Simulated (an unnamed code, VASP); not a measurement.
# CaAgSeF at 2 levels of theory: results, times and hardware

The system is a crystal of composition CaAgSeF. A relaxation of cell and atoms at the r²SCAN level (8 atoms, 7×7×3 k mesh) finished in 2.0 min in the unnamed code, on 2 threads of an Arm Neoverse V1, building on an earlier run.

Starting cell: 8 atoms, space group P4/nmm, edges of 3.998, 3.998 and 8.873 Å, angles of 90°, 17.73 Å³ per atom. Relaxation of cell and atoms, computed with the unnamed code. Further output: DOS, Bader charges, populations and fields on a grid. Settings: plane waves to 500 eV with PAW; a 7×7×3 k mesh; no spin polarisation; started from an earlier run. r²SCAN took 2.0 min on 2 threads of an Arm Neoverse V1. Result: relaxed volume 18.37 Å³/atom, gap 1.57 eV.

Starting cell: 8 atoms, space group P4/nmm, edges of 3.974, 3.974 and 8.983 Å, angles of 90°, 17.74 Å³ per atom. Relaxation of cell and atoms, run with VASP 6.6.1. Settings: plane waves to 600 eV with PAW (Ag, Ca_sv, F, Se); an 8×8×5 k mesh; no spin polarisation; PBEsol, with 1 MPI rank on an Intel Xeon. Result: relaxed volume 17.79 Å³/atom, gap 1.06 eV.

The r²SCAN run was launched with `dft run input.yaml --threads 2 --pin off --max-ram 3584MiB --backend cpu --events-out ev --progress --plain --runs-dir out`.

Each time is the wall time of a single run on a host shared with other jobs, which makes it rough. The unnamed code was a development build of December 2026, and later builds may differ in speed. Gaps are read on the k mesh, which can miss the band edges. The results hold for the settings shown, and need not be converged.
